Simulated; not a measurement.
# The cost of calculations on RuNH3O4

RuNH3O4 has 9 atoms, and is taken here with a charge of −1 and with spin multiplicity 2. A run at the PBE0-D4/def2-TZVPD level (264 basis functions) needed 28 s, on 4 threads of an Arm Neoverse V1. Every run below took under a minute.

Neighbour distances: Ru–O 1.70 to 1.71 Å, Ru–N 2.52 Å, N–H 1.03 Å. Single points, computed with an electronic-structure code. Settings: def2-TZVPD (264 functions); unrestricted; no search from other starts; core potential. Each run used 4 threads of an Arm Neoverse V1.

| Method | Energy (hartree) | Wall time | Notes |
| --- | --- | --- | --- |
| PBE-D4 | −452.28627 | 14 s | started from an earlier run |
| BHLYP-D4 | −452.15882 | 31 s | started from an earlier run |
| PBE0-D4 | −452.15031 | 28 s |  |

No ratio to PBE-D4 is drawn for BHLYP-D4 or PBE0-D4, because of different settings or a start from an earlier run. The highest filled level lies above zero in at least one run, where the extra charge is then held only by the finite basis.

The PBE0-D4 run was launched with `dft run in.yaml --threads 4 --pin off --events-out ev --progress --plain --max-ram 4787MiB`.

Times are wall-clock times, each measured once on a host shared with other jobs, which makes it rough. The times of the program are those of a development build of December 2026. Results belong to these settings; their convergence is not shown here.
